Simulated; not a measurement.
# How long does r²SCAN take for NaB2GeH3?

NaB2GeH3 (SMILES B=[BH-][GeH+][Na]) has 7 atoms, and is taken here as neutral and with spin multiplicity 3, which need not be its ground state. A run at the r²SCAN-D4/def2-SVP level (90 basis functions) finished in 4.5 s, on 2 threads of an Arm Neoverse V1.

Neighbour distances include: Na–Ge 2.76 Å, B–Ge 2.14 Å, B–B 1.49 Å, Ge–H 1.74 Å. Single points, computed with an electronic-structure code. Settings: unrestricted. Each run used 2 threads of an Arm Neoverse V1.
- r²SCAN-D4 (def2-SVP, 90 functions; no search from other starts): 4.5 s; energy −2290.25911 hartree
- HF (STO-3G, 40 functions): 0.28 s; energy −2261.91149 hartree

No ratio is drawn from the two times, since the runs differ in settings.

The r²SCAN-D4/def2-SVP run was launched with `dft run input.yaml --threads 2 --pin off --max-ram 4350MiB --events-out events.jsonl --progress --plain --runs-dir runs`.

Each time is the wall time of a single run on a shared host, where other jobs can slow it. The program was a development build of December 2026, and later builds may differ in speed. Unless noted, its times include a search for a lower state from other starts. Results belong to these settings; their convergence is not shown here.
